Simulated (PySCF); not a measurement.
# The cost of calculations on CH4OZn

CH4OZn has 7 atoms, and is taken here with a charge of +2 and with spin multiplicity 1. A run at the PBE0-D3(BJ)/def2-TZVP level (134 basis functions) finished in 3.3 s in PySCF, on 1 thread of an AMD EPYC 7B13 (Zen 3). Every run below took under a minute.

Neighbour distances: Zn–O 1.86 Å, C–O 1.52 Å, O–H 0.98 Å, C–H 1.10 Å. Single points, run with PySCF 2.14.0 (with in-house routines). Settings: def2-TZVP (134 functions); density fitting. Hardware for each run: 1 thread of an AMD EPYC 7B13 (Zen 3).
- BP86-D3(BJ): 7.5 s; energy −1894.60514 hartree, HOMO–LUMO gap 1.12 eV
- OPBE: 6.9 s; energy −1894.80113 hartree, HOMO–LUMO gap 1.35 eV
- r²SCAN-D3(BJ): 11 s; energy −1894.26821 hartree, HOMO–LUMO gap 1.70 eV
- HF: 1.1 s; energy −1892.17298 hartree, HOMO–LUMO gap 11.20 eV
- BHandHLYP: 2.8 s; energy −1894.26101 hartree, HOMO–LUMO gap 5.93 eV
- PBE0-D3(BJ): 3.3 s; energy −1893.97784 hartree, HOMO–LUMO gap 3.58 eV

On like hardware and at like settings, PBE0-D3(BJ) took about 0.43 times as long as BP86-D3(BJ). A ratio under one can come from fewer iterations or a quieter host. No ratio to BP86-D3(BJ) is drawn for r²SCAN-D3(BJ) or BHandHLYP, because of different settings or a very short run.

Each time is the wall time of a single run on a shared host, where other jobs can slow it. The results hold for the settings shown, and need not be converged.
